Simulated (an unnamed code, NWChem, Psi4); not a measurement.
The cost of calculations on HfH4

HfH4 has 5 atoms, and is taken here as neutral and with spin multiplicity 1. A run at the CCSDTQ/def2-SVP level (52 basis functions) took 7.0 s in the unnamed code, on one NVIDIA H100 GPU and 2 threads of an AMD EPYC 7R13 (Zen 3).

Neighbour distances: Hf–H 1.85 Å. Single points, run with the unnamed code. Settings: core potential.

Method    Basis                       Energy (hartree)  Correlation energy (hartree)  HOMO–LUMO gap (eV)  Wall time  Hardware                                            Notes
PBE       def2-SVP (52 functions)     −50.30971         –                             4.00                1.2 s      1 thread, AMD EPYC 7R13 (Zen 3)
r²SCAN    def2-SVP (52 functions)     −50.32006         –                             –                   1.3 s      1 thread, AMD EPYC 7R13 (Zen 3)
HF        def2-SVP (52 functions)     −49.70931         –                             –                   0.28 s     1 thread, AMD EPYC 7R13 (Zen 3)                     unrestricted
B3LYP     def2-SVP (52 functions)     −50.33829         –                             –                   1.5 s      1 thread, AMD EPYC 7R13 (Zen 3)
PBE0      def2-SVP (52 functions)     −50.28285         –                             6.33                0.94 s     1 thread, AMD EPYC 7R13 (Zen 3)
ωB97M-V   def2-SVP (52 functions)     −50.19962         –                             10.73               3.8 s      1 thread, AMD EPYC 7R13 (Zen 3)
B2PLYP    def2-SVP (52 functions)     −50.11959         –                             –                   1.3 s      1 thread, AMD EPYC 7R13 (Zen 3)                     4 frozen orbitals
RPA@PBE   def2-SVP (52 functions)     −49.94150         −0.25990                      –                   1.3 s      1 thread, AMD EPYC 7R13 (Zen 3)                     4 frozen orbitals
CCSD(T)   def2-SVP (52 functions)     −49.84652         −0.13721                      –                   0.55 s     1 thread, AMD EPYC 7R13 (Zen 3)                     4 frozen orbitals
CCSD(T)   def2-TZVPP (112 functions)  −49.89818         −0.16080                      –                   2.5 s      1 thread, AMD EPYC 7R13 (Zen 3)                     4 frozen orbitals
CCSDT(Q)  def2-SVP (52 functions)     −49.84709         −0.13778                      –                   7.5 s      1 thread, AMD EPYC 7R13 (Zen 3)                     4 frozen orbitals
CCSDTQ    def2-SVP (52 functions)     −49.84709         −0.13778                      –                   7.0 s      1 × NVIDIA H100 + 2 threads, AMD EPYC 7R13 (Zen 3)  4 frozen orbitals

With matching settings and hardware, B2PLYP/def2-SVP took about as long as r²SCAN/def2-SVP, RPA@PBE/def2-SVP about as long and CCSDT(Q)/def2-SVP about 5.6 times as long. No ratio to r²SCAN/def2-SVP is drawn for the other higher levels, because of different hardware or settings, a very short run or possibly different loads on the hosts. CCSDTQ/def2-SVP lies 0.57 millihartree below CCSD(T)/def2-SVP.

Another geometry was used too. Neighbour distances: Hf–H 1.86 Å. Single points, computed with Psi4 1.11. Settings: core potential.

Method  Basis                     Energy (hartree)  Correlation energy (hartree)  HOMO–LUMO gap (eV)  Hardware                                               Notes
BP86    def2-TZVP (64 functions)  −50.41457         –                             3.98                1 thread, Intel Xeon Platinum 8259CL (Cascade Lake)    also forces
HF      def2-SVP (52 functions)   −49.70935         –                             12.68               1 thread, Intel Xeon Platinum 8488C (Sapphire Rapids)  also forces
PBE0    def2-TZVP (64 functions)  −50.30222         –                             6.34                1 thread, Intel Xeon Platinum 8488C (Sapphire Rapids)  also forces
B2PLYP  def2-TZVP (64 functions)  −50.19593         –                             –                   1 thread, Intel Xeon Platinum 8259CL (Cascade Lake)    no frozen orbitals; density fitting for correlation
MP2     def2-SVP (52 functions)   −49.92995         −0.22060                      –                   1 thread, Intel Xeon 6975P-C (Granite Rapids)          no frozen orbitals
CISD    def2-SVPD (67 functions)  −49.95926         −0.24368                      –                   1 thread, Intel Xeon Platinum 8259CL (Cascade Lake)    no frozen orbitals

No ratio to BP86/def2-TZVP is drawn for the higher levels, since the runs differ in hardware or settings.

The geometry is the same as just above. Single points with forces, computed with NWChem 7.3.0. Settings: core potential. Each run used 1 thread of an Intel Xeon Platinum 8259CL (Cascade Lake).

Method  Basis                     Energy (hartree)  Correlation energy (hartree)  HOMO–LUMO gap (eV)
BP86    def2-TZVP (64 functions)  −50.41458         –                             3.98
PBE0    def2-TZVP (64 functions)  −50.30222         –                             –
MP2     def2-SVP (52 functions)   −49.92995         −0.22060                      –

On like hardware and at like settings, PBE0/def2-TZVP took about as long as BP86/def2-TZVP. No ratio to BP86/def2-TZVP is drawn for MP2/def2-SVP, since the runs differ in settings.

The CCSDTQ/def2-SVP run was launched with:
    dft run in.yaml --threads 2 --pin off --events-out ev --progress --plain --max-ram 16896MiB --backend cuda --devices 0, --max-vram 18GiB

Times are wall-clock times, each measured once on a host shared with other jobs, which makes it rough. Other jobs may have used the GPU too. The unnamed code was a development build of December 2026, and later builds may differ in speed. Unless noted, its times include a search for a lower state from other starts. Results belong to these settings; their convergence is not shown here.
